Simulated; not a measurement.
# Timings for W24HSe48: PBE, HSE06 and more

The system is a supercell of composition W24HSe48. A run at the HSE06 level (73 atoms, 1×1×1 shifted k mesh) took 3.2 min, on one NVIDIA H100 GPU and 4 threads of an AMD EPYC 7R13 (Zen 3), building on an earlier run.

Cell: 73 atoms, edges of 11.258, 11.258 and 12.826 Å, angles of 90°, 90° and 120°, 19.29 Å³ per atom. Single points with forces, computed with an electronic-structure code. Settings: spin-polarised; total moment held. Hardware for each run: one NVIDIA H100 GPU and 4 threads of an AMD EPYC 7R13 (Zen 3).

| Method | Basis | k mesh | Gap (eV) | Largest force (eV/Å) | Net moment (μB) | Wall time | Notes |
| --- | --- | --- | --- | --- | --- | --- | --- |
| PBE | PAW (an earlier set), 420 eV | 2×2×2 shifted | 0.23 | 0.068 | 1.00 | 51 s | started from an earlier run; also populations, field gradients and analysis of states |
| r²SCAN | PAW (an earlier set), 500 eV | 2×2×2 shifted | 0.53 | 0.366 | 1.00 | 46 s |  |
| HSE06 | PAW (an earlier set), 420 eV | 1×1×1 shifted | – | 0.570 | – | 3.2 min | started from an earlier run; also populations, field gradients and analysis of states |

No ratio to PBE is drawn for r²SCAN or HSE06, since the runs differ in settings. At one k point in this cell, the results of HSE06 may be off.

Each time is the wall time of a single run on a host shared with other jobs, which makes it rough. Other jobs may have used the GPU too. The times of the program are those of a development build of December 2026. With spin, its times can include a search for a lower state. Gaps lie between the cell's highest filled and lowest empty level on the k mesh. Results belong to these settings; their convergence is not shown here.
